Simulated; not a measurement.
# What PBE and MP2 cost for Al2NH5

Al2NH5 has 8 atoms, and is taken here with a charge of +1 and with spin multiplicity 2. A run at the MP2/def2-QZVPP level (347 basis functions) finished in 52 s, on 2 threads of an Arm Neoverse V1. Every run below took under a minute.

Neighbour distances: Al–Al 2.60 Å, Al–N 1.77 Å, Al–H 1.59 to 1.60 Å, N–H 1.01 Å. Single points, computed with an electronic-structure code. Settings: unrestricted. Each one ran with 2 threads of an Arm Neoverse V1.

| Method | Basis | Energy (hartree) | Correlation energy (hartree) | Wall time | Notes |
| --- | --- | --- | --- | --- | --- |
| PBE-D4 | def2-TZVPP (185 functions) | −541.99669 | – | 9.5 s |  |
| r²SCAN-D4 | def2-TZVPP (185 functions) | −542.25155 | – | 25 s |  |
| B3LYP-D4 | def2-TZVPP (185 functions) | −542.39729 | – | 12 s |  |
| PBE0-D4 | def2-TZVPP (185 functions) | −542.04181 | – | 9.0 s |  |
| ωB97M-V | def2-TZVPP (185 functions) | −542.26076 | – | 31 s |  |
| B2PLYP | def2-TZVPP (185 functions) | −542.05460 | – | 14 s | 11 frozen orbitals |
| MP2 | def2-TZVPP (185 functions) | −541.29549 | −0.35061 | 8.5 s | 11 frozen orbitals |
| MP2 | def2-QZVPP (347 functions) | −541.33764 | −0.37528 | 52 s | 11 frozen orbitals |

No ratio to PBE-D4/def2-TZVPP is drawn for the higher levels, because of different settings or searches for a lower state.

The MP2/def2-QZVPP run was launched with `dft run in.yaml --threads 2 --pin off --events-out ev --progress --plain --max-ram 4352MiB`.

Times are wall-clock times, each measured once on a host shared with other jobs, which makes it rough. The times of the program are those of a development build of December 2026. Unless noted, its times include a search for a lower state from other starts. The results hold for the settings shown, and need not be converged.
